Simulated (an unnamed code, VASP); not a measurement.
# Ge21H20 at 2 levels of theory: results, times and hardware

The system is a wire of composition Ge21H20. A run at the HSE06 level (41 atoms, 1×1×4 k mesh) took 65 s in the unnamed code, on one NVIDIA GB300 GPU and 8 threads of an Arm Neoverse V2.

Cell: 41 atoms, edges of 20.600, 20.600 and 5.676 Å, angles of 90°. Single point with forces, populations and analysis of states, run with the unnamed code. Settings: plane waves to 420 eV with PAW; a 1×1×4 k mesh; no spin polarisation. HSE06 took 65 s on one NVIDIA GB300 GPU and 8 threads of an Arm Neoverse V2. Result: gap 3.51 eV, largest force 0.274 eV/Å.

The cell is the same as above. Single point with forces and stress, computed with VASP 6.6.1. Settings: plane waves to 520 eV with PAW (Ge_d, H); a 1×1×6 k mesh; no spin polarisation; PBEsol. Result: gap 2.72 eV, largest force 0.045 eV/Å.

The HSE06 run was launched with `dft run in.yaml --threads 8 --pin off --max-ram 118750MiB --runs-dir r --events-out ev --progress --plain --backend cuda --devices 0,`.

Times are wall-clock times, each measured once on a shared host, where other jobs can slow it. Other jobs may have used the GPU too. The times of the unnamed code are those of a development build of December 2026. Gaps lie between the cell's highest filled and lowest empty level on the k mesh. The results hold for the settings shown, and need not be converged.
